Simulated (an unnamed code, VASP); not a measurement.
CdZn3Te4: results and run times by method

The system is a crystal of composition CdZn3Te4. A run at the HSE06 level (8 atoms, 2×2×2 k mesh) took 43 s in the unnamed code, on one NVIDIA H100 GPU and 2 threads of an AMD EPYC 7R13 (Zen 3).

Cell: 8 atoms, space group P-43m, edges of 6.226 Å, angles of 90°, 30.17 Å³ per atom. Single points with forces, stress and bands on a path, run with the unnamed code. Settings: no spin polarisation.

Method  Basis        k mesh  Gap (eV)  Pressure (GPa)  Largest force (eV/Å)  Wall time  Hardware                                            Notes
PBE     PAW, 420 eV  4×4×4   1.00      1.3             0.002                 21 s       2 threads, AMD EPYC 7R13 (Zen 3)
r²SCAN  PAW, 500 eV  4×4×4   1.54      0.0             0.005                 14 s       2 threads, AMD EPYC 7R13 (Zen 3)                    also fields on a grid
HSE06   PAW, 420 eV  2×2×2   1.99      0.8             0.038                 43 s       1 × NVIDIA H100 + 2 threads, AMD EPYC 7R13 (Zen 3)
PBE0    PAW, 420 eV  2×2×2   2.64      0.7             0.038                 39 s       1 × NVIDIA H100 + 2 threads, AMD EPYC 7R13 (Zen 3)

No ratio to PBE is drawn for r²SCAN, HSE06 or PBE0, since the runs differ in hardware or settings.

Starting cell: 8 atoms, space group P-43m, edges of 6.289 Å, angles of 90°, 31.10 Å³ per atom. Relaxation of cell and atoms, run with VASP 6.6.1. Settings: plane waves to 550 eV with PAW (Cd, Te, Zn); a 4×4×4 k mesh; no spin polarisation. Result: relaxed volume 30.19 Å³/atom, gap 1.53 eV.

Each step of the r²SCAN (VASP) run was launched with:
    mpirun -np 1 vasp_std > vasp.out

Each time is the wall time of a single run on a shared host, where other jobs can slow it. Other jobs may have used the GPU too. The unnamed code was a development build of December 2026, and later builds may differ in speed. Gaps are read on the k mesh, which can miss the band edges. Results belong to these settings; their convergence is not shown here.
